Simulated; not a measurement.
# In15GaP16 at 3 levels of theory: results, times and hardware

The system is a supercell of composition In15GaP16. A run at the HSE06 level (32 atoms, 1×1×1 shifted k mesh) finished in 57 s, on 8 threads of an Arm Neoverse V1, building on an earlier run. Every run below took under a minute.

Cell: 32 atoms, edges of 10.233 Å, angles of 109.5°, 25.78 Å³ per atom. Single points with forces, computed with an electronic-structure code. Settings: a 1×1×1 shifted k mesh; no spin polarisation.

| Method | Basis | Gap (eV) | Largest force (eV/Å) | Wall time | Hardware | Notes |
| --- | --- | --- | --- | --- | --- | --- |
| PBE | PAW (an earlier set), 550 eV | 2.10 | 0.021 | 7.2 s | 8 threads, Arm Neoverse V1 |  |
| r²SCAN | PAW (an earlier set), 500 eV | 2.47 | 0.030 | 9.0 s | 8 threads, Arm Neoverse V1 |  |
| HSE06 | PAW (an earlier set), 420 eV | – | 0.059 | 57 s | 8 threads, Arm Neoverse V1 | started from an earlier run; also populations and analysis of states |
| HSE06 | PAW (an earlier set), 420 eV | – | 0.059 | 22 s | 1 × NVIDIA H100 + 2 threads, AMD EPYC 7R13 (Zen 3) | started from an earlier run; also populations and analysis of states |

No ratio to PBE is drawn for r²SCAN, HSE06 (CPU) or HSE06 (GPU), since the runs differ in hardware or settings. At one k point in this cell, the results of HSE06 (CPU) and HSE06 (GPU) may be off. A busy host probably lengthened the run of HSE06 (GPU).

The HSE06 (CPU) run was launched with `dft run input.yaml --threads 8 --pin off --max-ram 19783MiB --backend cpu --events-out ev --progress --plain --runs-dir out`.

Each time is the wall time of a single run on a host shared with other jobs, which makes it rough. Other jobs may have used the GPU too. The times of the program are those of a development build of December 2026. Gaps lie between the cell's highest filled and lowest empty level on the k mesh. The 1×1×1 mesh is coarse, and a denser one would cost more. Results belong to these settings; their convergence is not shown here.
